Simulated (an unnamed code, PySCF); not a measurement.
# Timings for C6H3Cl2F: r²SCAN, CCSD(T) and more

C6H3Cl2F (SMILES FC1=CC(Cl)=CC1=CCl) has 12 atoms, and is taken here as neutral and with spin multiplicity 1. A run at the CCSD(T)/def2-SVP level (149 basis functions) took 44 s in the unnamed code, on 4 threads of an Arm Neoverse V1.

Neighbour distances: C–Cl 1.71 to 1.72 Å, C–F 1.33 Å, C–C 1.35 to 1.47 Å, C–H 1.09 Å. Single points, run with the unnamed code. Hardware for each run: 4 threads of an Arm Neoverse V1.
- MP2 (def2-TZVPP, 343 functions; 17 frozen orbitals): 17 s; energy −1249.02403 hartree, correlation energy −1.55515 hartree
- CCSD(T) (def2-SVP, 149 functions; 17 frozen orbitals): 44 s; energy −1248.09359 hartree, correlation energy −1.32120 hartree

No cost ratio is given, since the runs differ in settings.

Another geometry was used too. Neighbour distances: C–Cl 1.69 to 1.70 Å, C–F 1.34 Å, C–C 1.34 to 1.46 Å, C–H 1.07 to 1.08 Å. Single point, run with PySCF 2.14.0 (with in-house routines). Settings: def2-SVP (149 functions); density fitting; continuum solvent, cyclohexane. B3LYP result: energy −1250.11684 hartree, HOMO–LUMO gap 3.72 eV, dipole 1.19 D.

Neighbour distances: C–Cl 1.69 to 1.70 Å, C–F 1.34 Å, C–C 1.34 to 1.46 Å, C–H 1.07 to 1.08 Å. Single point, run with the unnamed code. Settings: def2-SVP (149 functions); no search from other starts. r²SCAN-D4 took 2.6 s on 4 threads of an Arm Neoverse V1. Result: energy −1249.86414 hartree.

The CCSD(T)/def2-SVP run was launched with `dft run input.yaml --threads 4 --pin off --max-ram 7830MiB --events-out events.jsonl --progress --plain --runs-dir runs`.

Times are wall-clock times, each measured once on a host shared with other jobs, which makes it rough. The unnamed code was a development build of December 2026, and later builds may differ in speed. Unless noted, its times include a search for a lower state from other starts. Results belong to these settings; their convergence is not shown here.
